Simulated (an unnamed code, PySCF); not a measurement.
# C4H9BO2S: results and run times by method

C4H9BO2S (SMILES CSB1OCCCO1) has 17 atoms, and is taken here as neutral and with spin multiplicity 1. A run at the CCSD(T)/def2-SVP level (161 basis functions) finished in 61 s in the unnamed code, on 4 threads of an Arm Neoverse V1.

Neighbour distances include: C–S 1.83 Å, B–S 1.81 Å, C–O 1.42 Å, B–O 1.35 to 1.36 Å. NMR calculations, run with PySCF 2.14.0 (with in-house routines). Settings: density fitting. Each one ran with 1 thread of an Arm Neoverse V2.

| Method | Basis | Mean C shielding (ppm) | Mean H shielding (ppm) | HOMO–LUMO gap (eV) | Notes |
| --- | --- | --- | --- | --- | --- |
| LDA | def2-SVP (161 functions) | 151.4 | 28.40 | 5.45 |  |
| PBE0 | pcSseg-1 (188 functions) | 142.4 | 28.74 | 7.57 | also field gradients |

Another geometry was used too. Neighbour distances include: C–S 1.82 Å, B–S 1.82 Å, C–O 1.41 Å, B–O 1.36 Å. Single points, computed with the unnamed code. Each run used 4 threads of an Arm Neoverse V1.

| Method | Basis | Energy (hartree) | Correlation energy (hartree) | Wall time | Notes |
| --- | --- | --- | --- | --- | --- |
| MP2 | def2-TZVPP (385 functions) | −730.33540 | −1.41274 | 14 s | 12 frozen orbitals |
| CCSD(T) | def2-SVP (161 functions) | −729.64314 | −1.23718 | 61 s | 12 frozen orbitals |

No ratio is drawn from the two times, since the runs differ in settings.

Neighbour distances include: C–S 1.83 Å, B–S 1.81 Å, C–O 1.42 Å, B–O 1.35 to 1.36 Å. Single point, run with the unnamed code. Settings: def2-SVP (161 functions); no search from other starts. r²SCAN-D4 took 2.6 s on 4 threads of an Arm Neoverse V1. Result: energy −730.87101 hartree.

The CCSD(T)/def2-SVP run was launched with `dft run input.yaml --threads 4 --pin off --max-ram 7830MiB --events-out events.jsonl --progress --plain --runs-dir runs`.

Each time is the wall time of a single run on a host shared with other jobs, which makes it rough. The unnamed code was a development build of December 2026, and later builds may differ in speed. Unless noted, its times include a search for a lower state from other starts. Results belong to these settings; their convergence is not shown here.
